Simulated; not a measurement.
# SnH2SeF at 2 levels of theory: results, times and hardware

SnH2SeF (SMILES [F][Sn][SeH2+]) has 5 atoms, and is taken here with a charge of +1 and with spin multiplicity 3, which need not be its ground state. A run at the PBE0/def2-TZVPD level (171 basis functions) needed 8.4 s, on 2 threads of an Arm Neoverse V2.

Neighbour distances: Sn–Se 2.94 Å, Sn–F 1.93 Å, Se–H 1.48 Å. Single point, computed with an electronic-structure code. Settings: def2-TZVPD (171 functions); unrestricted; core potential. PBE0 took 8.4 s on 2 threads of an Arm Neoverse V2. Result: energy −2716.24284 hartree.

Another geometry was used too. Neighbour distances: Sn–Se 2.82 Å, Sn–F 2.02 Å, Se–H 1.47 Å. Single point, run with an electronic-structure code. Settings: def2-SVP (82 functions); unrestricted; no search from other starts; core potential. r²SCAN-D4 took 2.3 s on 2 threads of an Arm Neoverse V2. Result: energy −2716.22087 hartree.

The PBE0/def2-TZVPD run was launched with `dft run input.yaml --threads 2 --pin off --max-ram 4350MiB --events-out events.jsonl --progress --plain --runs-dir runs`.

Times are wall-clock times, each measured once on a host shared with other jobs, which makes it rough. The program was a development build of December 2026, and later builds may differ in speed. Unless noted, its times include a search for a lower state from other starts. Results belong to these settings; their convergence is not shown here.
